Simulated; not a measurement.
# What PBE and r²SCAN cost for Ta3Si3N

The system is a crystal of composition Ta3Si3N. A run at the r²SCAN level (7 atoms, 6×6×6 k mesh) finished in 21 s, on 1 thread of an Intel Xeon Platinum 8259CL (Cascade Lake). Every run below took under a minute.

Cell: 7 atoms, space group R3m, edges of 4.878 Å, angles of 105.9°, 14.21 Å³ per atom. Single points with forces and stress, run with an electronic-structure code. Settings: a 6×6×6 k mesh; no spin polarisation. Each one ran with 1 thread of an Intel Xeon Platinum 8259CL (Cascade Lake).
- PBE (plane waves to 420 eV with PAW): 11 s; no gap, pressure 0.0 GPa, largest force 0.007 eV/Å
- r²SCAN (plane waves to 500 eV with PAW): 21 s; gap 0.06 eV, pressure −3.1 GPa, largest force 0.173 eV/Å

No ratio is drawn from the two times, since the runs differ in settings.

The r²SCAN run was launched with `dft run input.yaml --threads 1 --pin off --max-ram 2560MiB --backend cpu --events-out ev --progress --plain --runs-dir out`.

Each time is the wall time of a single run on a host shared with other jobs, which makes it rough. The times of the program are those of a development build of December 2026. Gaps are read on the k mesh, which can miss the band edges. The results hold for the settings shown, and need not be converged.
